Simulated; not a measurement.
# The cost of calculations on Ru34Al

The system is a supercell of composition Ru34Al. A run at the r²SCAN level (35 atoms, 2×2×2 k mesh) took 5.8 s, on one NVIDIA H100 GPU and 2 threads of an AMD EPYC 7R13 (Zen 3). Every run below took under ten seconds.

Cell: 35 atoms, edges of 8.168, 8.168 and 8.574 Å, angles of 90°, 90° and 120°, 14.15 Å³ per atom. Single points with forces, run with an electronic-structure code. Settings: a 2×2×2 k mesh; no spin polarisation. Each one ran with one NVIDIA H100 GPU and 2 threads of an AMD EPYC 7R13 (Zen 3).

| Method | Basis | Gap (eV) | Largest force (eV/Å) | Wall time |
| --- | --- | --- | --- | --- |
| LDA | PAW (an earlier set), 420 eV | none | 0.256 | 4.5 s |
| PBEsol | PAW (an earlier set), 420 eV | none | 0.212 | 3.4 s |
| r²SCAN | PAW (an earlier set), 500 eV | none | 0.118 | 5.8 s |

No ratio to LDA is drawn for r²SCAN, since the runs differ in settings.

Times are wall-clock times, each measured once on a shared host, where other jobs can slow it. Other jobs may have used the GPU too. The program was a development build of December 2026, and later builds may differ in speed. The results hold for the settings shown, and need not be converged.
